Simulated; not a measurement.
# The cost of calculations on GaSi2H5

GaSi2H5 has 8 atoms, and is taken here as neutral and with spin multiplicity 1. A run at the r²SCAN-D4/def2-SVP level (93 basis functions) needed 6.3 s, on 1 thread of an AMD EPYC (Zen 3). Every run below took under ten seconds.

Neighbour distances: Ga–Si 2.53 Å, Si–Si 2.37 Å, Ga–H 1.86 Å, Si–H 1.50 to 1.54 Å. Single points, run with an electronic-structure code. Each run used 1 thread of an AMD EPYC (Zen 3).
- r²SCAN-D4 (def2-SVP, 93 functions; no search from other starts): 6.3 s; energy −2506.24427 hartree, HOMO–LUMO gap 2.42 eV
- HF (STO-3G, 41 functions): 4.2 s; energy −2474.76540 hartree

No ratio is drawn from the two times, since the runs differ in settings.

The r²SCAN-D4/def2-SVP run was launched with `dft run input.yaml --threads 1 --pin off --max-ram 2610MiB --events-out events.jsonl --progress --plain --runs-dir runs`.

Times are wall-clock times, each measured once on a shared host, where other jobs can slow it. The times of the program are those of a development build of December 2026. Unless noted, its times include a search for a lower state from other starts. Results belong to these settings; their convergence is not shown here.
